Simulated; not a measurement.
How long does CCSD(T) take for CH3GeNO?

CH3GeNO (SMILES N=[C]1[O][GeH2]1) has 7 atoms, and is taken here as neutral and with spin multiplicity 1. A run at the CCSD(T)/def2-TZVPP level (183 basis functions) needed 81 s, on 2 threads of an Arm Neoverse V1. Every run below took under five minutes.

Neighbour distances include: Ge–O 1.92 Å, Ge–C 1.94 Å, C–O 1.31 Å, C–N 1.24 Å. Single points, run with an electronic-structure code. Each run used 2 threads of an Arm Neoverse V1.

Method        Basis                       Energy (hartree)  Correlation energy (hartree)  HOMO–LUMO gap (eV)  Dipole (D)  Wall time  Notes
BLYP-D4       def2-TZVPP (183 functions)  −2246.94349       –                             3.41                –           2.1 s
revPBE-D4     def2-TZVPP (183 functions)  −2246.72127       –                             3.48                –           1.9 s
B97M-V        def2-TZVPP (183 functions)  −2246.49046       –                             3.80                –           8.5 s
r²SCAN-D4     def2-TZVPP (183 functions)  −2246.81433       –                             3.80                3.64        4.9 s      also forces
CAM-B3LYP-D4  def2-TZVPP (183 functions)  −2246.95751       –                             7.54                –           3.5 s
HSE06-D4      def2-TZVPP (183 functions)  −2246.45043       –                             4.56                –           3.2 s
PBE0-D4       def2-TZVPP (183 functions)  −2246.45789       –                             5.32                –           2.9 s
PBE-QIDH      def2-TZVPP (183 functions)  −2246.09438       –                             –                   –           6.0 s      12 frozen orbitals
MP2           def2-QZVPP (350 functions)  −2245.49835       −1.15723                      –                   –           20 s       12 frozen orbitals
RPA@PBE       def2-TZVPP (183 functions)  −2245.53574       −1.31414                      –                   –           5.5 s      12 frozen orbitals
CCSD(T)       def2-TZVPP (183 functions)  −2245.18769       −0.89670                      –                   –           81 s       12 frozen orbitals

At the same numerical settings on the same kind of machine, PBE-QIDH/def2-TZVPP took about 2.9 times as long as BLYP-D4/def2-TZVPP, RPA@PBE/def2-TZVPP about 2.6 times and CCSD(T)/def2-TZVPP about 39 times. No ratio to BLYP-D4/def2-TZVPP is drawn for r²SCAN-D4/def2-TZVPP or MP2/def2-QZVPP, since the runs differ in settings.

The CCSD(T)/def2-TZVPP run was launched with:
    dft run in.yaml --threads 2 --pin off --events-out ev --progress --plain --max-ram 4352MiB

Times are wall-clock times, each measured once on a shared host, where other jobs can slow it. The program was a development build of December 2026, and later builds may differ in speed. Unless noted, its times include a search for a lower state from other starts. The results hold for the settings shown, and need not be converged.
